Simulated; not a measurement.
# The cost of calculations on C5H8N2

C5H8N2 (SMILES CCc1ncc[nH]1) has 15 atoms, and is taken here as neutral and with spin multiplicity 3, which need not be its ground state. A run at the PBE0/def2-SVPD level (204 basis functions) needed 7.5 s, on 4 threads of an Arm Neoverse V2. Every run below took under ten seconds.

Neighbour distances: C–N 1.32 to 1.38 Å, C–C 1.38 to 1.54 Å, N–H 1.01 Å, C–H 1.09 to 1.10 Å. Single point, run with an electronic-structure code. Settings: def2-SVPD (204 functions); unrestricted. PBE0 took 7.5 s on 4 threads of an Arm Neoverse V2. Result: energy −304.13634 hartree.

Another geometry was used too. Neighbour distances: C–N 1.31 to 1.37 Å, C–C 1.36 to 1.53 Å, N–H 1.01 Å, C–H 1.07 to 1.09 Å. Single point, computed with an electronic-structure code. Settings: def2-SVP (138 functions); unrestricted; no search from other starts. r²SCAN-D4 took 2.5 s on 4 threads of an Arm Neoverse V2. Result: energy −304.28942 hartree.

The PBE0/def2-SVPD run was launched with `dft run input.yaml --threads 4 --pin off --max-ram 7830MiB --events-out events.jsonl --progress --plain --runs-dir runs`.

Each time is the wall time of a single run on a host shared with other jobs, which makes it rough. The program was a development build of December 2026, and later builds may differ in speed. Unless noted, its times include a search for a lower state from other starts. The results hold for the settings shown, and need not be converged.
